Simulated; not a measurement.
# How long does CCSDT(Q) take for RuSi?

RuSi has 2 atoms, and is taken here with a charge of +1 and with spin multiplicity 4, which need not be its ground state. A run at the CCSDT(Q)/def2-TZVPP level (98 basis functions) needed 96 s, on one NVIDIA H100 GPU and 2 threads of an AMD EPYC 7R13 (Zen 3). Every run below took under five minutes.

Neighbour distances: Ru–Si 2.05 Å. Single points, run with an electronic-structure code. Settings: core potential.

| Method | Basis | Energy (hartree) | Correlation energy (hartree) | Wall time | Hardware | Notes |
| --- | --- | --- | --- | --- | --- | --- |
| PBE | def2-TZVPP (98 functions) | −383.93101 | – | 25 s | 1 × NVIDIA H100 + 2 threads, AMD EPYC 7R13 (Zen 3) | unrestricted |
| B97M-V | def2-TZVPP (98 functions) | −383.95873 | – | 19 s | 1 × NVIDIA H100 + 2 threads, AMD EPYC 7R13 (Zen 3) | unrestricted |
| r²SCAN | def2-TZVPP (98 functions) | −384.05928 | – | 17 s | 1 × NVIDIA H100 + 2 threads, AMD EPYC 7R13 (Zen 3) | unrestricted; also forces |
| HF | def2-TZVPP (98 functions) | −382.76034 | – | 27 s | 1 thread, AMD EPYC 7R13 (Zen 3) | unrestricted |
| B3LYP | def2-TZVPP (98 functions) | −384.09626 | – | 9.0 s | 1 × NVIDIA H100 + 2 threads, AMD EPYC 7R13 (Zen 3) | unrestricted |
| PBE0 | def2-QZVPP (158 functions) | −383.92349 | – | 11 s | 1 × NVIDIA H100 + 2 threads, AMD EPYC 7R13 (Zen 3) | unrestricted |
| ωB97M-V | def2-TZVPP (98 functions) | −383.93459 | – | 17 s | 1 × NVIDIA H100 + 2 threads, AMD EPYC 7R13 (Zen 3) | unrestricted; also forces |
| B2PLYP | def2-TZVPP (98 functions) | −383.74873 | – | 19 s | 1 × NVIDIA H100 + 2 threads, AMD EPYC 7R13 (Zen 3) | 9 frozen orbitals; unrestricted |
| MP2 | def2-SVPD (58 functions) | −382.84879 | −0.22022 | 0.57 s | 1 thread, Arm Neoverse V1 | 9 frozen orbitals; unrestricted; no search from other starts; density fitting |
| RPA@PBE | def2-TZVPP (98 functions) | −383.24964 | −0.52880 | 17 s | 1 × NVIDIA H100 + 2 threads, AMD EPYC 7R13 (Zen 3) | 9 frozen orbitals; unrestricted |
| CCSDT(Q) | def2-TZVPP (98 functions) | −383.11189 | −0.36971 | 96 s | 1 × NVIDIA H100 + 2 threads, AMD EPYC 7R13 (Zen 3) | 9 frozen orbitals; restricted open-shell |

No ratio to PBE/def2-TZVPP is drawn for the higher levels, because of different hardware or settings or searches for a lower state. ⟨S²⟩ of the unrestricted determinant reaches 4.43, against 3.75 for a pure spin state. The T1 diagnostic reaches 0.077, so coupled cluster is less dependable here than usual. A busy host probably lengthened the run of B3LYP/def2-TZVPP.

The CCSDT(Q)/def2-TZVPP run was launched with `dft run in.yaml --threads 2 --pin off --events-out ev --progress --plain --max-ram 24576MiB --backend cuda --devices 0, --max-vram 18GiB`.

Times are wall-clock times, each measured once on a shared host, where other jobs can slow it. Other jobs may have used the GPU too. The times of the program are those of a development build of December 2026. Unless noted, its times include a search for a lower state from other starts. The results hold for the settings shown, and need not be converged.
